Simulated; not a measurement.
# How long does RPA@PBE take for CuO?

CuO has 2 atoms, and is taken here as neutral and with spin multiplicity 4, which need not be its ground state. A run at the RPA@PBE/def2-TZVPP level (95 basis functions) needed 15 s, on one NVIDIA H100 GPU and 2 threads of an AMD EPYC 7R13 (Zen 3). Every run below took under a minute.

Neighbour distances: Cu–O 1.76 Å. Single points, computed with an electronic-structure code. Settings: def2-TZVPP (95 functions); unrestricted.

| Method | Energy (hartree) | Correlation energy (hartree) | Wall time | Hardware | Notes |
| --- | --- | --- | --- | --- | --- |
| LDA | −1712.32805 | – | 10 s | 1 × NVIDIA H100 + 2 threads, AMD EPYC 7R13 (Zen 3) |  |
| PBE | −1715.31959 | – | 12 s | 1 × NVIDIA H100 + 2 threads, AMD EPYC 7R13 (Zen 3) |  |
| r²SCAN | −1715.59022 | – | 16 s | 1 × NVIDIA H100 + 2 threads, AMD EPYC 7R13 (Zen 3) |  |
| HF | −1713.76727 | – | 17 s | 1 thread, AMD EPYC 7R13 (Zen 3) |  |
| B3LYP | −1715.67544 | – | 13 s | 1 × NVIDIA H100 + 2 threads, AMD EPYC 7R13 (Zen 3) |  |
| PBE0 | −1715.29637 | – | 7.5 s | 1 × NVIDIA H100 + 2 threads, AMD EPYC 7R13 (Zen 3) |  |
| ωB97M-V | −1715.50299 | – | 16 s | 1 × NVIDIA H100 + 2 threads, AMD EPYC 7R13 (Zen 3) |  |
| B2PLYP | −1715.27682 | – | 12 s | 1 × NVIDIA H100 + 2 threads, AMD EPYC 7R13 (Zen 3) | 10 frozen orbitals |
| RPA@PBE | −1714.59841 | −0.99270 | 15 s | 1 × NVIDIA H100 + 2 threads, AMD EPYC 7R13 (Zen 3) | 10 frozen orbitals |

No ratio to PBE is drawn for the higher levels, because of searches for a lower state.

The RPA@PBE run was launched with `dft run in.yaml --threads 2 --pin off --events-out ev --progress --plain --max-ram 24576MiB --backend cuda --devices 0, --max-vram 18GiB`.

Times are wall-clock times, each measured once on a shared host, where other jobs can slow it. Other jobs may have used the GPU too. The program was a development build of December 2026, and later builds may differ in speed. Unless noted, its times include a search for a lower state from other starts. The results hold for the settings shown, and need not be converged.
